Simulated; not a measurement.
# C2H4N: results and run times by method

C2H4N (SMILES C[C]=N) has 7 atoms, and is taken here as neutral and with spin multiplicity 2. A run at the CCSD(T)/def2-TZVPP level (149 basis functions) finished in 20 s, on 2 threads of an Intel Xeon 6975P-C (Granite Rapids). Every run below took under a minute.

Neighbour distances: C–N 1.23 Å, C–C 1.48 Å, N–H 1.02 Å, C–H 1.09 to 1.10 Å. Single points, computed with an electronic-structure code. Settings: def2-TZVPP (149 functions); unrestricted. Hardware for each run: 2 threads of an Intel Xeon 6975P-C (Granite Rapids).
- PBE-D4: 0.95 s; energy −133.17878 hartree
- r²SCAN-D4: 1.9 s; energy −133.26882 hartree
- B3LYP-D4: 1.2 s; energy −133.35834 hartree
- PBE0-D4: 1.1 s; energy −133.18699 hartree
- ωB97M-V: 3.3 s; energy −133.28259 hartree
- CCSD(T) (3 frozen orbitals): 20 s; energy −133.06264 hartree, correlation energy −0.55971 hartree

No ratio to PBE-D4 is drawn for the higher levels, because of different settings or searches for a lower state.

The CCSD(T) run was launched with `dft run in.yaml --threads 2 --pin off --events-out ev --progress --plain --max-ram 4352MiB`.

Times are wall-clock times, each measured once on a shared host, where other jobs can slow it. The program was a development build of December 2026, and later builds may differ in speed. Unless noted, its times include a search for a lower state from other starts. Results belong to these settings; their convergence is not shown here.
